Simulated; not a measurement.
# Timings for SrZnS2: PBE, HSE06 and more

The system is a crystal of composition SrZnS2. A run at the HSE06 level (4 atoms, 4×4×4 k mesh) took 78 s, on 2 threads of an Intel Xeon Platinum 8375C (Ice Lake). Every run below took under five minutes.

Cell: 4 atoms, space group P4/mmm, edges of 4.009, 4.009 and 5.651 Å, angles of 90°, 22.71 Å³ per atom. Single points with forces, stress and bands on a path, run with an electronic-structure code. Settings: no spin polarisation. Hardware for each run: 2 threads of an Intel Xeon Platinum 8375C (Ice Lake).

| Method | Basis | k mesh | Gap (eV) | Pressure (GPa) | Wall time | Notes |
| --- | --- | --- | --- | --- | --- | --- |
| PBE | PAW, 420 eV | 6×6×4 | none | 1.1 | 4.7 s |  |
| r²SCAN | PAW, 500 eV | 6×6×4 | none | 0.0 | 5.5 s |  |
| HSE06 | PAW, 420 eV | 4×4×4 | 0.31 | −0.1 | 78 s | also fields on a grid |

No ratio to PBE is drawn for r²SCAN or HSE06, since the runs differ in settings.

Starting cell: 4 atoms, space group P4/mmm, edges of 4.034, 4.034 and 5.687 Å, angles of 90°, 23.14 Å³ per atom. Relaxation of cell and atoms, run with an electronic-structure code. Settings: plane waves to 500 eV with PAW; a 6×6×4 k mesh; no spin polarisation. r²SCAN took 18 s on 2 threads of an Intel Xeon Platinum 8375C (Ice Lake). Result: relaxed volume 22.71 Å³/atom, no gap.

The HSE06 run was launched with `dft run input.yaml --threads 2 --pin off --max-ram 2211MiB --backend cpu --events-out ev --progress --plain --runs-dir out`.

Each time is the wall time of a single run on a host shared with other jobs, which makes it rough. The program was a development build of December 2026, and later builds may differ in speed. Gaps are read on the k mesh, which can miss the band edges. The results hold for the settings shown, and need not be converged.
